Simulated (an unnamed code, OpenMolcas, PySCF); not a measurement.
# What PBE and CCSD(T) cost for CH5BOSi

CH5BOSi (SMILES B[SiH2]C=O) has 9 atoms, and is taken here as neutral and with spin multiplicity 3, which need not be its ground state. A run at the CCSD(T)/def2-SVP level (85 basis functions) finished in 82 s in the unnamed code, on 1 thread of an Arm Neoverse V2.

Neighbour distances include: Si–C 1.93 Å, B–Si 2.01 Å, C–O 1.20 Å, Si–H 1.48 to 1.49 Å. Single points, run with the unnamed code. Settings: def2-SVP (85 functions); unrestricted. Each run used 1 thread of an Arm Neoverse V2.

| Method | Energy (hartree) | Correlation energy (hartree) | Wall time | Notes |
| --- | --- | --- | --- | --- |
| BLYP | −430.26887 | – | 15 s |  |
| PBE | −429.99372 | – | 20 s |  |
| r²SCAN | −430.21283 | – | 31 s |  |
| HF | −428.91831 | – | 5.7 s |  |
| B3LYP | −430.34326 | – | 15 s |  |
| HSE06 | −430.01175 | – | 16 s |  |
| ωB97M-V | −430.21471 | – | 2.2 min |  |
| B2PLYP | −430.03105 | – | 18 s | 8 frozen orbitals |
| MP2 | −429.35958 | −0.44127 | 7.5 s | 8 frozen orbitals |
| RPA@PBE | −429.69890 | −0.87191 | 36 s | 8 frozen orbitals |
| CCSD(T) | −429.43860 | −0.52029 | 82 s | 8 frozen orbitals |

No ratio to PBE is drawn for the higher levels, because of different settings or searches for a lower state. MP2 gives 85 % of the correlation energy of CCSD(T).

The geometry is the same as above. Single points, run with PySCF 2.14.0. Settings: def2-SVP (85 functions); unrestricted. Each run used 1 thread of an Arm Neoverse V1.

| Method | Energy (hartree) | Dipole (D) | Notes |
| --- | --- | --- | --- |
| revPBE | −430.22574 | 1.66 |  |
| r²SCAN | −430.21283 | 1.38 |  |
| B3LYP | −430.34326 | 1.07 |  |
| B2PLYP | −430.03105 | – | 8 frozen orbitals |

The geometry is the same as above. Single points, run with OpenMolcas 26.06. Settings: def2-SVP (85 functions). Hardware for each run: 1 thread of an AMD EPYC 9B45 (Zen 5).

| Method | Energy (hartree) | Dipole (D) | Notes |
| --- | --- | --- | --- |
| PBE | −429.99372 | 1.67 | unrestricted |
| r²SCAN | −430.21284 | 1.38 | unrestricted |
| HF | −428.91831 | 1.52 | unrestricted |
| B3LYP | −430.34326 | 1.07 | unrestricted |
| CCSD(T) | −429.43856 | – | 8 frozen orbitals; restricted open-shell |

The CCSD(T) (unnamed code) run was launched with `dft run input.yaml --threads 1 --pin off --max-ram 3480MiB --events-out events.jsonl --progress --plain --runs-dir runs`.

Times are wall-clock times, each measured once on a shared host, where other jobs can slow it. The unnamed code was a development build of December 2026, and later builds may differ in speed. Unless noted, its times include a search for a lower state from other starts. The results hold for the settings shown, and need not be converged.
